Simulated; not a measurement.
# Timings for Li2Al5: PBE, PBE0 and more

Li2Al5 has 7 atoms, and is taken here with a charge of +1 and with spin multiplicity 3, which need not be its ground state. A run at the PBE0-D4/def2-TZVP level (213 basis functions) took 57 s, on 4 threads of an Arm Neoverse N1. Every run below took under five minutes.

Neighbour distances: Al–Al 2.55 to 2.83 Å, Li–Al 2.70 to 2.87 Å. Single points, computed with an electronic-structure code. Settings: def2-TZVP (213 functions); unrestricted; no search from other starts. Each one ran with 4 threads of an Arm Neoverse N1.

| Method | Energy (hartree) | Wall time | Notes |
| --- | --- | --- | --- |
| PBE-D4 | −1226.32970 | 13 s | started from an earlier run |
| PBE0-D4 | −1226.42833 | 57 s |  |
| r²SCAN0-D4 | −1226.84885 | 92 s | started from an earlier run |

No ratio to PBE-D4 is drawn for PBE0-D4 or r²SCAN0-D4, because of different settings or a start from an earlier run. ⟨S²⟩ of the unrestricted determinant reaches 2.34, against 2.00 for a pure spin state.

The PBE0-D4 run was launched with `dft run in.yaml --threads 4 --pin off --events-out ev --progress --plain --max-ram 4787MiB`.

Times are wall-clock times, each measured once on a host shared with other jobs, which makes it rough. The times of the program are those of a development build of December 2026. The results hold for the settings shown, and need not be converged.
